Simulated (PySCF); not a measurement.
# C3H7BF at 2 levels of theory: results, times and hardware

C3H7BF (SMILES [FH+]BC1CC1) has 12 atoms, and is taken here with a charge of +1 and with spin multiplicity 1. A run at the B3LYP-D3(BJ)/def2-TZVP level (197 basis functions) finished in 14 s in PySCF, on 1 thread of an Arm Neoverse N1. Every run below took under a minute.

Neighbour distances include: B–F 1.59 Å, C–C 1.45 to 1.56 Å, B–C 1.47 Å, F–H 0.95 Å. NMR calculation, computed with PySCF 2.14.0 (with in-house routines). Settings: pcSseg-1 (120 functions); density fitting. PBE0 took 13 s on 1 thread of an Arm Neoverse N1. Result: mean C shielding 161.1 ppm, mean H shielding 27.59 ppm, HOMO–LUMO gap 7.07 eV.

The geometry is the same as above. Single point, computed with PySCF 2.14.0 (with in-house routines). Settings: def2-TZVP (197 functions); density fitting. B3LYP-D3(BJ) took 14 s on 1 thread of an Arm Neoverse N1. Result: energy −243.00805 hartree, HOMO–LUMO gap 6.59 eV.

Times are wall-clock times, each measured once on a host shared with other jobs, which makes it rough. Results belong to these settings; their convergence is not shown here.
